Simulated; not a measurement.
How long does CCSD(T) take for CH4BClSi?

CH4BClSi (SMILES B=[Si](C)Cl) has 8 atoms, and is taken here as neutral and with spin multiplicity 1. A run at the CCSD(T)/def2-TZVPP level (202 basis functions) took 71 s, on 2 threads of an Arm Neoverse V2. Every run below took under five minutes.

Neighbour distances include: Si–Cl 2.05 Å, Si–C 1.86 Å, B–Si 1.83 Å, C–H 1.09 Å. Single points, computed with an electronic-structure code. Settings: def2-TZVPP (202 functions). Each run used 2 threads of an Arm Neoverse V2.

Method     Energy (hartree)  Correlation energy (hartree)  HOMO–LUMO gap (eV)  Wall time  Notes
PBE-D4     −814.61220        –                             –                   2.7 s
r²SCAN-D4  −814.94402        –                             –                   5.5 s
B3LYP-D4   −815.09782        –                             –                   3.0 s
PBE0-D4    −814.68797        –                             2.70                3.5 s
ωB97M-V    −814.96098        –                             –                   11 s
CCSD(T)    −813.94786        −0.64611                      –                   71 s       12 frozen orbitals

With matching settings and hardware, r²SCAN-D4 took about 2.0 times as long as PBE-D4, ωB97M-V about 4.1 times and CCSD(T) about 26 times.

The CCSD(T) run was launched with:
    dft run in.yaml --threads 2 --pin off --events-out ev --progress --plain --max-ram 4352MiB

Times are wall-clock times, each measured once on a shared host, where other jobs can slow it. The times of the program are those of a development build of December 2026. Unless noted, its times include a search for a lower state from other starts. The results hold for the settings shown, and need not be converged.
